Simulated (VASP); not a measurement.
What LDA and r²SCAN cost for SrFeO3

The system is a crystal of composition SrFeO3. A relaxation of cell and atoms at the r²SCAN-D4 level (5 atoms, 7×7×7 k mesh) finished in 5.5 min in VASP, with 1 MPI rank on an Intel Xeon.

Starting cell: 5 atoms, space group Pm-3m, edges of 3.829 Å, angles of 90°, 11.23 Å³ per atom. Relaxations of cell and atoms, computed with VASP 6.6.1. Further output: populations. Settings: spin-polarised.

Method         Basis                       k mesh  Relaxed volume (Å³/atom)  Gap (eV)  Net moment (μB)  Wall time  Hardware
LDA            PAW (Fe, O, Sr_sv), 600 eV  6×6×6   10.43                     none      2.93             2.3 min    1 MPI rank, AMD EPYC (Zen 5)
PBEsol-D3(BJ)  PAW (Fe, O, Sr_sv), 600 eV  6×6×6   10.64                     none      3.07             2.4 min    1 MPI rank, AMD EPYC (Zen 5)
r²SCAN-D4      PAW (Fe, O, Sr_sv), 660 eV  7×7×7   11.18                     none      3.90             5.5 min    1 MPI rank, Intel Xeon

No ratio to LDA is drawn for r²SCAN-D4, since the runs differ in hardware and settings. The time of r²SCAN-D4 includes a first relaxation with PBE, which took 81 s.

Each step of the r²SCAN-D4 run was launched with:
    mpirun -np 1 vasp_std > vasp.out

Times are wall-clock times, each measured once on a host shared with other jobs, which makes it rough. The results hold for the settings shown, and need not be converged.
